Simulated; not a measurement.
# Timings for CH4SiSn: HF and r²SCAN

CH4SiSn (SMILES [CH2]1[Si][SnH2]1) has 7 atoms, and is taken here as neutral and with spin multiplicity 1. A run at the r²SCAN-D4/def2-SVP level (78 basis functions) took 4.2 s, on 1 thread of an Intel Xeon at 2.5 GHz (Skylake/Cascade Lake). Every run below took under ten seconds.

Neighbour distances include: Sn–Si 2.91 Å, Sn–C 2.53 Å, Si–C 1.80 Å, Sn–H 1.88 Å. Single points, computed with an electronic-structure code. Hardware for each run: 1 thread of an Intel Xeon at 2.5 GHz (Skylake/Cascade Lake).
- r²SCAN-D4 (def2-SVP, 78 functions; no search from other starts; core potential): 4.2 s; energy −544.11091 hartree
- HF (STO-3G, 45 functions): 1.6 s; energy −6288.46211 hartree

No ratio is drawn from the two times, since the runs differ in settings.

The r²SCAN-D4/def2-SVP run was launched with `dft run input.yaml --threads 1 --pin off --max-ram 2610MiB --events-out events.jsonl --progress --plain --runs-dir runs`.

Times are wall-clock times, each measured once on a host shared with other jobs, which makes it rough. The times of the program are those of a development build of December 2026. Unless noted, its times include a search for a lower state from other starts. The results hold for the settings shown, and need not be converged.
